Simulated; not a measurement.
# The cost of calculations on Al2HO

Al2HO has 4 atoms, and is taken here as neutral and with spin multiplicity 6, which need not be its ground state. A run at the CCSDT(Q)/cc-pVDZ level (55 basis functions) needed 1.9 min, on 1 thread of an Arm Neoverse V2.

Neighbour distances: Al–O 1.69 Å, Al–H 1.61 Å. Single points, run with an electronic-structure code. Each run used 1 thread of an Arm Neoverse V2.

| Method | Basis | Energy (hartree) | Correlation energy (hartree) | Dipole (D) | Wall time | Notes |
| --- | --- | --- | --- | --- | --- | --- |
| PBE | cc-pVDZ (55 functions) | −560.05577 | – | – | 14 s | unrestricted |
| revPBE | cc-pVDZ (55 functions) | −560.28248 | – | – | 14 s | unrestricted |
| r²SCAN | cc-pVDZ (55 functions) | −560.32763 | – | 1.01 | 30 s | unrestricted; also forces |
| HF | cc-pVDZ (55 functions) | −559.08930 | – | – | 3.6 s | unrestricted |
| B3LYP | cc-pVDZ (55 functions) | −560.43450 | – | – | 11 s | unrestricted |
| BHLYP | cc-pVDZ (55 functions) | −560.35636 | – | – | 8.0 s | unrestricted |
| ωB97M-V | cc-pVDZ (55 functions) | −560.31474 | – | 1.34 | 25 s | unrestricted; also forces |
| B2PLYP | cc-pVDZ (55 functions) | −560.07794 | – | – | 14 s | 11 frozen orbitals; unrestricted |
| MP2 | STO-3G (24 functions) | −552.12087 | −0.04934 | – | 0.81 s | no frozen orbitals; unrestricted |
| RPA@PBE | cc-pVDZ (55 functions) | −559.47783 | −0.47007 | – | 16 s | 11 frozen orbitals; unrestricted |
| MRCISD+Q(13,11) | cc-pVDZ (55 functions) | −559.32070 | – | – | 81 s | frozen core; restricted open-shell |
| CCSD | cc-pVDZ (55 functions) | −559.31600 | −0.24053 | – | 27 s | 11 frozen orbitals; unrestricted |
| CCSD(T) | cc-pVDZ (55 functions) | −559.32379 | −0.24832 | – | 58 s | 11 frozen orbitals; unrestricted; also forces |
| CCSDT | 6-31G (37 functions) | −559.15124 | −0.13010 | – | 21 s | 11 frozen orbitals; unrestricted |
| CCSDT(Q) | cc-pVDZ (55 functions) | −559.32687 | −0.25140 | – | 1.9 min | 11 frozen orbitals; unrestricted |

No ratio to PBE/cc-pVDZ is drawn for the higher levels, because of different settings or searches for a lower state. Some correlated runs don't start from the lowest Hartree–Fock determinant. CCSDT(Q)/cc-pVDZ lies 3.08 millihartree below CCSD(T)/cc-pVDZ. The T1 diagnostic reaches 0.066, so coupled cluster is less dependable here than usual.

The CCSDT(Q)/cc-pVDZ run was launched with `dft run in.yaml --threads 1 --pin off --events-out ev --progress --plain --max-ram 2393MiB`.

Each time is the wall time of a single run on a host shared with other jobs, which makes it rough. The times of the program are those of a development build of December 2026. Unless noted, its times include a search for a lower state from other starts. The results hold for the settings shown, and need not be converged.
